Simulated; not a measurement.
# How long does CCSD(T) take for CCl3F3Ge?

CCl3F3Ge (SMILES F[C](F)(F)[Ge]([Cl])([Cl])[Cl]) has 8 atoms, and is taken here as neutral and with spin multiplicity 1. A run at the CCSD(T)/def2-TZVPP level (298 basis functions) needed 22 s, on one NVIDIA H100 GPU and 2 threads of an AMD EPYC 7R13 (Zen 3). Every run below took under a minute.

Neighbour distances: Ge–Cl 2.12 Å, Ge–C 2.01 Å, C–F 1.33 Å. Single points, computed with an electronic-structure code. Each run used one NVIDIA H100 GPU and 2 threads of an AMD EPYC 7R13 (Zen 3).

| Method | Basis | Energy (hartree) | Correlation energy (hartree) | HOMO–LUMO gap (eV) | Dipole (D) | Wall time | Notes |
| --- | --- | --- | --- | --- | --- | --- | --- |
| LDA | def2-TZVPP (298 functions) | −3785.74516 | – | 5.28 | – | 7.5 s |  |
| BLYP-D4 | def2-TZVPP (298 functions) | −3795.60466 | – | 5.33 | – | 11 s |  |
| B97M-V | def2-TZVPP (298 functions) | −3794.71862 | – | 6.20 | – | 13 s |  |
| r²SCAN-D4 | def2-TZVPP (298 functions) | −3795.33836 | – | 5.99 | 0.22 | 9.0 s | also forces |
| HSE06-D4 | def2-TZVPP (298 functions) | −3794.50577 | – | 7.04 | – | 16 s |  |
| PBE0-D4 | def2-TZVPP (298 functions) | −3794.54158 | – | 7.81 | – | 13 s |  |
| r²SCAN0-D4 | def2-TZVPP (298 functions) | −3795.26194 | – | 8.19 | – | 12 s |  |
| B2PLYP | def2-TZVPP (298 functions) | −3794.62560 | – | – | – | 14 s | 28 frozen orbitals |
| MP2 | def2-QZVPP (527 functions) | −3792.57572 | −2.10542 | – | – | 16 s | 28 frozen orbitals |
| RPA@PBE | def2-TZVPP (298 functions) | −3792.86081 | −2.60594 | – | – | 17 s | 28 frozen orbitals |
| CCSD(T) | def2-TZVPP (298 functions) | −3792.18416 | −1.80749 | – | – | 22 s | 28 frozen orbitals |

No ratio to LDA/def2-TZVPP is drawn for the higher levels, because of different settings or a GPU on a shared host. A busy host probably lengthened several of these runs.

The CCSD(T)/def2-TZVPP run was launched with `dft run in.yaml --threads 2 --pin off --events-out ev --progress --plain --max-ram 32768MiB --backend cuda --devices 0, --max-vram 18GiB`.

Times are wall-clock times, each measured once on a shared host, where other jobs can slow it. Other jobs may have used the GPU too. The times of the program are those of a development build of December 2026. Unless noted, its times include a search for a lower state from other starts. The results hold for the settings shown, and need not be converged.
